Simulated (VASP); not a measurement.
# Timings for Nb2NS2: PBE and r²SCAN

The system is a slab of composition Nb2NS2. A run at the r²SCAN level (5 atoms, 12×12×1 k mesh) finished in 41 min in VASP, with 1 MPI rank on an Intel Xeon.

Cell: 5 atoms, edges of 3.273, 3.273 and 36.112 Å, angles of 90°, 90° and 120°. Single points with forces and stress, run with VASP 6.6.1. Settings: a 12×12×1 k mesh; no spin polarisation.
- PBE-D3(BJ) (plane waves to 520 eV with PAW (N, Nb_sv, S)): 8.3 min with 1 MPI rank on an Intel Xeon Platinum 8375C (Ice Lake); no gap, largest force 0.035 eV/Å
- r²SCAN (plane waves to 580 eV with PAW (N, Nb_sv, S)): 41 min with 1 MPI rank on an Intel Xeon; no gap, largest force 0.205 eV/Å

No cost ratio is given, since the runs differ in hardware and settings. The time of r²SCAN includes a first step with PBE, which took 12 min. A busy host probably lengthened the run of PBE-D3(BJ).

Each step of the r²SCAN run was launched with `mpirun -np 1 vasp_std > vasp.out`.

Each time is the wall time of a single run on a host shared with other jobs, which makes it rough. Results belong to these settings; their convergence is not shown here.
